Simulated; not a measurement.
# LiSi23O48 at 2 levels of theory: results, times and hardware

The system is a supercell of composition LiSi23O48. A run at the HSE06 level (72 atoms, 1×1×1 shifted k mesh) took 57 s, on one NVIDIA GB300 GPU and 8 threads of an Arm Neoverse V2. Every run below took under five minutes.

Cell: 72 atoms, edges of 9.902, 9.902 and 10.886 Å, angles of 90°, 90° and 120°, 12.84 Å³ per atom. Single point with forces, populations and analysis of states, run with an electronic-structure code. Settings: plane waves to 420 eV with PAW; a 1×1×1 shifted k mesh; spin-polarised; symmetry off; total moment held. HSE06 took 57 s on one NVIDIA GB300 GPU and 8 threads of an Arm Neoverse V2. Result: gap 0.91 eV, largest force 2.441 eV/Å, net moment 1.00 μB.

The forces show that the atoms are well away from equilibrium.

Starting cell: 72 atoms, edges of 9.902, 9.902 and 10.886 Å, angles of 90°, 90° and 120°, 12.84 Å³ per atom. Its atoms' positions may differ from those above. Relaxation of the atoms, run with an electronic-structure code. Further output: populations. Settings: plane waves to 420 eV with PAW; a 1×1×1 shifted k mesh; spin-polarised; symmetry off. PBEsol took 2.5 min on 7 threads of an Arm Neoverse V2. Result: gap 0.30 eV, net moment 3.00 μB.

The HSE06 run was launched with `dft run in.yaml --threads 8 --pin off --max-ram 118750MiB --runs-dir r --events-out ev --progress --plain --backend cuda --devices 0,`.

Each time is the wall time of a single run on a shared host, where other jobs can slow it. Other jobs may have used the GPU too. The times of the program are those of a development build of December 2026. With spin, its times can include a search for a lower state. Gaps lie between the cell's highest filled and lowest empty level on the k mesh. The 1×1×1 mesh is coarse, and a denser one would cost more. Some runs may not have reached the lowest state. The results hold for the settings shown, and need not be converged.
